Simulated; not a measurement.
# Timings for In8Sb5As3: PBEsol and r²SCAN

The system is a periodic cell of composition In8Sb5As3. A run at the r²SCAN level (64 atoms, 1×1×1 shifted k mesh) took 7.8 s, on one NVIDIA GB200 GPU and 8 threads of an Arm Neoverse V2. Every run below took under ten seconds.

Cell: 64 atoms, space group P1, edges of 12.711 Å, angles of 90°, 32.09 Å³ per atom. Single point with forces, populations and analysis of states, computed with an electronic-structure code. Settings: plane waves to 500 eV with PAW; a 1×1×1 shifted k mesh; no spin polarisation; symmetry off. r²SCAN took 7.8 s on one NVIDIA GB200 GPU and 8 threads of an Arm Neoverse V2. Result: gap 1.10 eV, largest force 0.026 eV/Å.

Starting cell: 64 atoms, space group P1, edges of 12.711 Å, angles of 90°, 32.09 Å³ per atom. Its atoms' positions may differ from those above. Relaxation of the atoms and part of the cell, computed with an electronic-structure code. Further output: populations. Settings: plane waves to 420 eV with PAW; a 1×1×1 shifted k mesh; no spin polarisation; symmetry off. PBEsol took 6.7 s on one NVIDIA GB200 GPU and 8 threads of an Arm Neoverse V2. Result: relaxed volume 32.09 Å³/atom, gap 0.71 eV.

The r²SCAN run was launched with `dft run in.yaml --threads 8 --pin off --max-ram 118750MiB --runs-dir r --events-out ev --progress --plain --backend cuda --devices 0, --max-vram 170GiB`.

Times are wall-clock times, each measured once on a host shared with other jobs, which makes it rough. Other jobs may have used the GPU too. The times of the program are those of a development build of December 2026. Gaps are read on the k mesh, which can miss the band edges. The results hold for the settings shown, and need not be converged.
